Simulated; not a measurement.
# Timings for AlSiH4ClF2: PBE, CCSD(T) and more

AlSiH4ClF2 has 9 atoms, and is taken here as neutral and with spin multiplicity 1. A run at the CCSD(T)/def2-TZVPP level (244 basis functions) needed 32 s, on 4 threads of an Intel Xeon 6975P-C (Granite Rapids).

Neighbour distances include: Al–Cl 2.61 Å, Al–Si 2.44 Å, Al–F 1.65 Å, Cl–H 1.29 Å. The geometry need not be a minimum. Single points, run with an electronic-structure code. Each one ran with 4 threads of an Intel Xeon 6975P-C (Granite Rapids).

| Method | Basis | Energy (hartree) | Correlation energy (hartree) | HOMO–LUMO gap (eV) | Wall time | Notes |
| --- | --- | --- | --- | --- | --- | --- |
| LDA | def2-TZVPP (244 functions) | −1189.49647 | – | – | 0.70 s |  |
| PBE-D4 | def2-TZVPP (244 functions) | −1193.83249 | – | – | 1.0 s |  |
| B97M-V | def2-TZVPP (244 functions) | −1194.17402 | – | – | 3.7 s |  |
| r²SCAN-D4 | def2-TZVPP (244 functions) | −1194.33519 | – | – | 1.8 s |  |
| HF | STO-3G (41 functions) | −1177.66361 | – | – | 0.10 s |  |
| B3LYP-D4 | def2-TZVPP (244 functions) | −1194.57460 | – | – | 1.6 s |  |
| PBE0-D4 | def2-TZVPP (244 functions) | −1193.92196 | – | 7.26 | 1.8 s |  |
| ωB97M-V | def2-TZVPP (244 functions) | −1194.38090 | – | – | 3.8 s |  |
| PBE-QIDH | def2-TZVPP (244 functions) | −1193.64100 | – | – | 2.9 s | 17 frozen orbitals |
| MP2 | def2-QZVPP (444 functions) | −1192.88152 | −0.99876 | – | 9.0 s | 17 frozen orbitals |
| RPA@PBE | def2-TZVPP (244 functions) | −1193.25905 | −1.48560 | – | 2.5 s | 17 frozen orbitals |
| CCSD(T) | def2-TZVPP (244 functions) | −1192.83374 | −0.99049 | – | 32 s | 17 frozen orbitals |

With matching settings and hardware, PBE-QIDH/def2-TZVPP took about 2.9 times as long as PBE-D4/def2-TZVPP, RPA@PBE/def2-TZVPP about 2.5 times and CCSD(T)/def2-TZVPP about 32 times. No ratio to PBE-D4/def2-TZVPP is drawn for MP2/def2-QZVPP, since the runs differ in settings.

The CCSD(T)/def2-TZVPP run was launched with `dft run in.yaml --threads 4 --pin off --events-out ev --progress --plain --max-ram 9574MiB`.

Each time is the wall time of a single run on a host shared with other jobs, which makes it rough. The program was a development build of December 2026, and later builds may differ in speed. Unless noted, its times include a search for a lower state from other starts. The results hold for the settings shown, and need not be converged.
